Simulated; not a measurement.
# What PBE and CCSD(T) cost for C2H8AsB

C2H8AsB has 12 atoms, and is taken here as neutral and with spin multiplicity 1. A run at the CCSD(T)/def2-TZVPP level (253 basis functions) finished in 2.0 min, on 8 threads of an Intel Xeon at 2.5 GHz.

Neighbour distances: B–As 2.03 Å, B–C 1.56 Å, As–H 1.52 Å, C–H 1.09 to 1.10 Å. The geometry need not be a minimum. Single points, run with an electronic-structure code. Hardware for each run: 8 threads of an Intel Xeon at 2.5 GHz.

| Method | Basis | Energy (hartree) | Correlation energy (hartree) | HOMO–LUMO gap (eV) | Wall time | Notes |
| --- | --- | --- | --- | --- | --- | --- |
| BLYP-D4 | def2-TZVPP (253 functions) | −2341.78861 | – | – | 2.4 s |  |
| PBE-D4 | def2-TZVPP (253 functions) | −2341.30087 | – | – | 2.6 s |  |
| B97M-V | def2-TZVPP (253 functions) | −2341.40097 | – | – | 7.5 s |  |
| r²SCAN-D4 | def2-TZVPP (253 functions) | −2341.71928 | – | – | 3.5 s |  |
| B3LYP-D4 | def2-TZVPP (253 functions) | −2341.86626 | – | – | 3.1 s |  |
| PBE0-D4 | def2-TZVPP (253 functions) | −2341.39217 | – | 5.97 | 3.4 s |  |
| ωB97M-V | def2-TZVPP (253 functions) | −2341.59498 | – | – | 8.1 s |  |
| PBE-QIDH | def2-TZVPP (253 functions) | −2341.04824 | – | – | 6.5 s | 12 frozen orbitals |
| MP2 | def2-QZVPP (500 functions) | −2340.41738 | −1.04535 | – | 31 s | 12 frozen orbitals |
| RPA@PBE | def2-TZVPP (253 functions) | −2340.50835 | −1.23698 | – | 6.0 s | 12 frozen orbitals |
| CCSD(T) | def2-TZVPP (253 functions) | −2340.13186 | −0.80994 | – | 2.0 min | 12 frozen orbitals |

On like hardware and at like settings, PBE-QIDH/def2-TZVPP took about 2.5 times as long as PBE-D4/def2-TZVPP, RPA@PBE/def2-TZVPP about 2.3 times and CCSD(T)/def2-TZVPP about 46 times. No ratio to PBE-D4/def2-TZVPP is drawn for MP2/def2-QZVPP, since the runs differ in settings.

The CCSD(T)/def2-TZVPP run was launched with `dft run in.yaml --threads 8 --pin off --events-out ev --progress --plain --max-ram 19148MiB`.

Times are wall-clock times, each measured once on a host shared with other jobs, which makes it rough. The times of the program are those of a development build of December 2026. Unless noted, its times include a search for a lower state from other starts. Results belong to these settings; their convergence is not shown here.
